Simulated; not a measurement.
# The cost of calculations on C5H6F3N

C5H6F3N (SMILES C=CC(=NC)C(F)(F)F) has 15 atoms, and is taken here as neutral and with spin multiplicity 1. A run at the r²SCAN-D4/def2-SVP level (156 basis functions) took 2.0 s, on 4 threads of an Arm Neoverse V2.

Neighbour distances: C–F 1.34 to 1.35 Å, C–N 1.26 to 1.42 Å, C–C 1.33 to 1.54 Å, C–H 1.08 to 1.09 Å. Single points, run with an electronic-structure code. Each one ran with 4 threads of an Arm Neoverse V2.

| Method | Basis | Energy (hartree) | Wall time | Notes |
| --- | --- | --- | --- | --- |
| r²SCAN-D4 | def2-SVP (156 functions) | −547.70093 | 2.0 s | no search from other starts |
| HF | STO-3G (51 functions) | −538.30300 | 0.20 s |  |

No cost ratio is given, since the runs differ in settings.

The r²SCAN-D4/def2-SVP run was launched with `dft run input.yaml --threads 4 --pin off --max-ram 7830MiB --events-out events.jsonl --progress --plain --runs-dir runs`.

Each time is the wall time of a single run on a host shared with other jobs, which makes it rough. The times of the program are those of a development build of December 2026. Unless noted, its times include a search for a lower state from other starts. The results hold for the settings shown, and need not be converged.
